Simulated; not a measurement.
# Timings for SnNH5O3: PBE and ωB97X-V

SnNH5O3 (SMILES [NH2][Sn]([OH])([OH])[OH]) has 10 atoms, and is taken here as neutral and with spin multiplicity 1. A geometry optimisation at the ωB97X-V/def2-SVP level (107 basis functions) took 2.3 min, on 1 thread of an Arm Neoverse V2. Every run below took under five minutes.

Neighbour distances at the start: Sn–O 2.00 to 2.01 Å, Sn–N 2.05 Å, O–H 0.98 Å, N–H 1.03 Å. Geometry optimisations, run with an electronic-structure code. Settings: def2-SVP (107 functions); core potential. Each one ran with 1 thread of an Arm Neoverse V2.

| Method | Energy (hartree) | Dipole (D) | Wall time |
| --- | --- | --- | --- |
| PBE-D4 | −497.24933 | 0.69 | 15 s |
| ωB97X-V | −497.43255 | 0.78 | 2.3 min |

No ratio is drawn from the two times, because of possibly different numbers of steps.

The ωB97X-V run was launched with `dft run input.yaml --threads 1 --pin off --max-ram 2560MiB --backend cpu --events-out ev --progress --plain --runs-dir out`.

Each time is the wall time of a single run on a shared host, where other jobs can slow it. The times of the program are those of a development build of December 2026. Unless noted, its times include a search for a lower state from other starts. The results hold for the settings shown, and need not be converged.
